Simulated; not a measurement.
# The cost of calculations on BaBr2

The system is a crystal of composition BaBr2. A run at the HSE06 level (3 atoms, 6×6×6 k mesh) finished in 91 s, on 2 threads of an Arm Neoverse V2. Every run below took under five minutes.

Cell: 3 atoms, space group I4/mmm, edges of 6.238 Å, angles of 139.9°, 139.9° and 58°, 33.25 Å³ per atom. Single points with forces, stress, populations and fields on a grid, run with an electronic-structure code. Settings: no spin polarisation. Hardware for each run: 2 threads of an Arm Neoverse V2.

| Method | Basis | k mesh | Gap (eV) | Pressure (GPa) | Largest force (eV/Å) | Wall time | Notes |
| --- | --- | --- | --- | --- | --- | --- | --- |
| PBE | PAW, 420 eV | 12×12×12 | 2.45 | 0.0 | 0.002 | 48 s | also bands on a path, DOS and Bader charges |
| r²SCAN | PAW, 500 eV | 12×12×12 | 2.84 | −0.5 | 0.022 | 24 s |  |
| HSE06 | PAW, 420 eV | 6×6×6 | 3.51 | −0.5 | 0.047 | 91 s |  |

No ratio to PBE is drawn for r²SCAN or HSE06, since the runs differ in settings.

The HSE06 run was launched with `dft run input.yaml --threads 2 --pin off --max-ram 2662MiB --backend cpu --events-out ev --progress --plain --runs-dir out`.

Times are wall-clock times, each measured once on a shared host, where other jobs can slow it. The program was a development build of December 2026, and later builds may differ in speed. Gaps are read on the k mesh, which can miss the band edges. Results belong to these settings; their convergence is not shown here.
